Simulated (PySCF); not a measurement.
CH6BrOPSi: results and run times by method

CH6BrOPSi (SMILES CO[SiH](P)Br) has 11 atoms, and is taken here as neutral and with spin multiplicity 1. An NMR calculation at the PBE0/pcSseg-1 level (153 basis functions) took 14 s in PySCF, on 1 thread of an Arm Neoverse V2.

Neighbour distances include: Si–Br 2.22 Å, Si–P 2.23 Å, Si–O 1.61 Å, C–O 1.40 Å. NMR calculations with field gradients, computed with PySCF 2.14.0 (with in-house routines). Settings: density fitting. Each run used 1 thread of an Arm Neoverse V2.

Method  Basis                     Mean C shielding (ppm)  Mean H shielding (ppm)  HOMO–LUMO gap (eV)  Wall time
revPBE  pcSseg-0 (81 functions)   134.1                   29.64                   5.94                8.2 s
PBE0    pcSseg-1 (153 functions)  133.4                   28.19                   7.93                14 s

No ratio is drawn from the two times, since the runs differ in settings.

Times are wall-clock times, each measured once on a host shared with other jobs, which makes it rough. Results belong to these settings; their convergence is not shown here.
